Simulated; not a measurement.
# The cost of calculations on CH2GaLiSe

CH2GaLiSe (SMILES [Li][Se+]([CH2])[Ga]) has 6 atoms, and is taken here with a charge of +1 and with spin multiplicity 2. A run at the CCSD(T)/def2-SVP level (97 basis functions) took 29 s, on 2 threads of an Arm Neoverse V1. Every run below took under a minute.

Neighbour distances: Ga–Se 2.79 Å, C–Se 1.88 Å, Li–Se 2.43 Å, C–H 1.09 to 1.10 Å. Single points, computed with an electronic-structure code. Settings: unrestricted. Each run used 2 threads of an Arm Neoverse V1.

| Method | Basis | Energy (hartree) | Correlation energy (hartree) | Wall time | Notes |
| --- | --- | --- | --- | --- | --- |
| PBE0 | def2-TZVPD (183 functions) | −4372.44088 | – | 12 s | also forces |
| MP2 | def2-TZVPP (174 functions) | −4370.06316 | −0.64551 | 11 s | 19 frozen orbitals |
| CCSD(T) | def2-SVP (97 functions) | −4369.39918 | −0.57850 | 29 s | 19 frozen orbitals |

No ratio to PBE0/def2-TZVPD is drawn for MP2/def2-TZVPP or CCSD(T)/def2-SVP, since the runs differ in settings.

Another geometry was used too. Neighbour distances: Ga–Se 2.72 Å, C–Se 1.85 Å, Li–Se 2.40 Å, C–H 1.08 to 1.09 Å. Single point, computed with an electronic-structure code. Settings: def2-SVP (97 functions); unrestricted; no search from other starts. r²SCAN-D4 took 4.2 s on 2 threads of an Arm Neoverse V1. Result: energy −4372.40471 hartree.

The CCSD(T)/def2-SVP run was launched with `dft run input.yaml --threads 2 --pin off --max-ram 4350MiB --events-out events.jsonl --progress --plain --runs-dir runs`.

Times are wall-clock times, each measured once on a shared host, where other jobs can slow it. The program was a development build of December 2026, and later builds may differ in speed. Unless noted, its times include a search for a lower state from other starts. Results belong to these settings; their convergence is not shown here.
